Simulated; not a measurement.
# Timings for RuPt2: PBE, PBE0 and more

RuPt2 has 3 atoms, and is taken here as neutral and with spin multiplicity 3, which need not be its ground state. A run at the PBE0-D4/def2-TZVPD level (126 basis functions) took 18 s, on 4 threads of an Intel Xeon 6975P-C (Granite Rapids). Every run below took under a minute.

Neighbour distances: Pt–Pt 2.62 Å, Ru–Pt 2.38 Å. Single points, run with an electronic-structure code. Settings: def2-TZVPD (126 functions); unrestricted; no search from other starts; core potential. Hardware for each run: 4 threads of an Intel Xeon 6975P-C (Granite Rapids).

| Method | Energy (hartree) | Wall time | Notes |
| --- | --- | --- | --- |
| PBE-D4 | −333.68750 | 5.0 s | started from an earlier run |
| r²SCAN-D4 | −333.69555 | 10 s | started from an earlier run |
| PBE0-D4 | −333.50611 | 18 s |  |

No ratio to PBE-D4 is drawn for r²SCAN-D4 or PBE0-D4, because of different settings or a start from an earlier run. ⟨S²⟩ of the unrestricted determinant reaches 3.06, against 2.00 for a pure spin state.

The PBE0-D4 run was launched with `dft run in.yaml --threads 4 --pin off --events-out ev --progress --plain --max-ram 3916MiB`.

Times are wall-clock times, each measured once on a host shared with other jobs, which makes it rough. The times of the program are those of a development build of December 2026. The results hold for the settings shown, and need not be converged.
